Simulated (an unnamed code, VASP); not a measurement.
# PbGeH6: results and run times by method

The system is a crystal of composition PbGeH6. A relaxation of cell and atoms at the r²SCAN+rVV10 level (8 atoms, 6×6×4 k mesh) finished in 21 s in the unnamed code, on 4 threads of an Arm Neoverse V1.

Starting cell: 8 atoms, space group P4/mmm, edges of 3.594, 3.594 and 5.944 Å, angles of 90°, 9.60 Å³ per atom. Relaxation of cell and atoms, run with the unnamed code. Settings: plane waves to 500 eV with PAW; a 6×6×4 k mesh; no spin polarisation. r²SCAN+rVV10 took 21 s on 4 threads of an Arm Neoverse V1. Result: relaxed volume 9.84 Å³/atom, no gap.

The cell is the same as at the start above. Single point with forces and stress, computed with VASP 6.6.1. Settings: plane waves to 500 eV with PAW (Ge_d, H, Pb_d); a 6×6×4 k mesh; no spin polarisation; PBEsol. Result: no gap, pressure −0.2 GPa, largest force 0.012 eV/Å.

The r²SCAN+rVV10 run was launched with `dft run input.yaml --threads 4 --pin off --max-ram 4608MiB --backend cpu --events-out ev --progress --plain --runs-dir out`.

Each time is the wall time of a single run on a shared host, where other jobs can slow it. The unnamed code was a development build of December 2026, and later builds may differ in speed. Results belong to these settings; their convergence is not shown here.
